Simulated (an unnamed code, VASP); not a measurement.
# Mg13Zn11O24: results and run times by method

The system is a periodic cell of composition Mg13Zn11O24. A run at the HSE06 level (96 atoms, 1×1×1 k mesh) needed 36 s in the unnamed code, on one NVIDIA GB300 GPU and 8 threads of an Arm Neoverse V2.

Cell: 96 atoms, space group P1, edges of 9.773, 11.290 and 10.297 Å, angles of 90°, 11.83 Å³ per atom. Single points with forces, populations and analysis of states, computed with the unnamed code. Settings: a 1×1×1 k mesh; no spin polarisation. Hardware for each run: one NVIDIA GB300 GPU and 8 threads of an Arm Neoverse V2.

| Method | Basis | Gap (eV) | Largest force (eV/Å) | Wall time |
| --- | --- | --- | --- | --- |
| PBE | PAW, 420 eV | 2.09 | 0.221 | 3.4 s |
| r²SCAN | PAW, 500 eV | 2.59 | 0.116 | 5.4 s |
| HSE06 | PAW, 420 eV | 3.82 | 0.170 | 36 s |

No ratio to PBE is drawn for r²SCAN or HSE06, because of different settings or a GPU on a shared host. The gap is 1.73 eV wider with HSE06 than with PBE.

The cell is the same as above. Single points with forces and stress, run with VASP 6.6.1. Settings: plane waves to 520 eV with PAW (Mg, O, Zn); a 1×1×1 k mesh; no spin polarisation.

| Method | Gap (eV) | Pressure (GPa) | Largest force (eV/Å) | Hardware | Notes |
| --- | --- | --- | --- | --- | --- |
| PBE | 2.07 | 4.8 | 0.309 | 1 MPI rank, Intel Xeon Platinum 8175M (Skylake) | also fields on a grid |
| r²SCAN | 2.58 | −0.1 | 0.211 | 1 MPI rank, virtual AMD Turin |  |
| HSE06 | 3.78 | 0.9 | 0.251 | 1 × NVIDIA H100 + 1 MPI rank, AMD EPYC 7R13 (Zen 3) | PRECFOCK = Fast |

The gap is 1.71 eV wider with HSE06 than with PBE.

The HSE06 (unnamed code) run was launched with `dft run in.yaml --threads 8 --pin off --max-ram 118750MiB --runs-dir r --events-out ev --progress --plain --backend cuda --devices 0,`.

Each time is the wall time of a single run on a shared host, where other jobs can slow it. Other jobs may have used the GPU too. The unnamed code was a development build of December 2026, and later builds may differ in speed. Gaps are read on the k mesh, which can miss the band edges. The results hold for the settings shown, and need not be converged.
